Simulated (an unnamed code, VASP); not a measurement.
# Li2BeGeTe4 at 3 levels of theory: results, times and hardware

The system is a crystal of composition Li2BeGeTe4. A run at the r²SCAN level (8 atoms, 6×6×6 k mesh) finished in 53 s in the unnamed code, on 2 threads of an Arm Neoverse V2.

Cell: 8 atoms, space group I-4, edges of 7.189 Å, angles of 127.8°, 127.8° and 76.9°, 28.14 Å³ per atom. Single points with forces, stress and bands on a path, run with the unnamed code. Settings: a 6×6×6 k mesh; no spin polarisation. Each run used 2 threads of an Arm Neoverse V2.
- PBE (plane waves to 420 eV with PAW): 23 s; gap 0.92 eV, pressure 0.7 GPa, largest force 0.221 eV/Å
- r²SCAN (plane waves to 500 eV with PAW): 53 s; gap 1.15 eV, pressure 0.0 GPa, largest force 0.002 eV/Å

No cost ratio is given, since the runs differ in settings.

Starting cell: 8 atoms, space group I-4, edges of 7.107 Å, angles of 127.6°, 127.6° and 77.3°, 27.34 Å³ per atom. Relaxation of cell and atoms, run with VASP 6.6.1. Settings: plane waves to 830 eV with PAW (Be, Ge_d, Li_sv, Te); a 6×6×6 k mesh; no spin polarisation. r²SCAN+rVV10 result: relaxed volume 27.71 Å³/atom, gap 1.07 eV.

r²SCAN+rVV10 includes a first relaxation with PBE.

The r²SCAN run was launched with `dft run input.yaml --threads 2 --pin off --max-ram 3686MiB --backend cpu --events-out ev --progress --plain --runs-dir out`.

Each time is the wall time of a single run on a host shared with other jobs, which makes it rough. The unnamed code was a development build of December 2026, and later builds may differ in speed. Gaps are read on the k mesh, which can miss the band edges. The results hold for the settings shown, and need not be converged.
